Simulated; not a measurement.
# What PBEsol and r²SCAN cost for YPb30S32

The system is a supercell of composition YPb30S32 with a charge of +1 per cell. A run at the r²SCAN level (63 atoms, 1×1×1 shifted k mesh) finished in 11 s, on one NVIDIA H100 GPU and 4 threads of an AMD EPYC 7R13 (Zen 3). Every run below took under a minute.

Cell: 63 atoms, edges of 11.800 Å, angles of 90°, 26.08 Å³ per atom. Single point with forces, populations and analysis of states, run with an electronic-structure code. Settings: plane waves to 500 eV with PAW; a 1×1×1 shifted k mesh; no spin polarisation; symmetry off. r²SCAN took 11 s on one NVIDIA H100 GPU and 4 threads of an AMD EPYC 7R13 (Zen 3). Result: gap 0.08 eV, largest force 0.083 eV/Å.

Starting cell: 63 atoms, edges of 11.800 Å, angles of 90°, 26.08 Å³ per atom. Its atoms' positions may differ from those above. Relaxation of the atoms, computed with an electronic-structure code. Further output: populations. Settings: plane waves to 420 eV with PAW; a 1×1×1 shifted k mesh; no spin polarisation; symmetry off. PBEsol took 9.6 s on one NVIDIA H100 GPU and 4 threads of an AMD EPYC 7R13 (Zen 3). Result: gap 0.03 eV.

The r²SCAN run was launched with `dft run in.yaml --threads 4 --pin off --max-ram 61750MiB --runs-dir r --events-out ev --progress --plain --backend cuda --devices 0, --max-vram 37GiB`.

Times are wall-clock times, each measured once on a host shared with other jobs, which makes it rough. Other jobs may have used the GPU too. The times of the program are those of a development build of December 2026. Gaps lie between the cell's highest filled and lowest empty level on the k mesh. The results hold for the settings shown, and need not be converged.
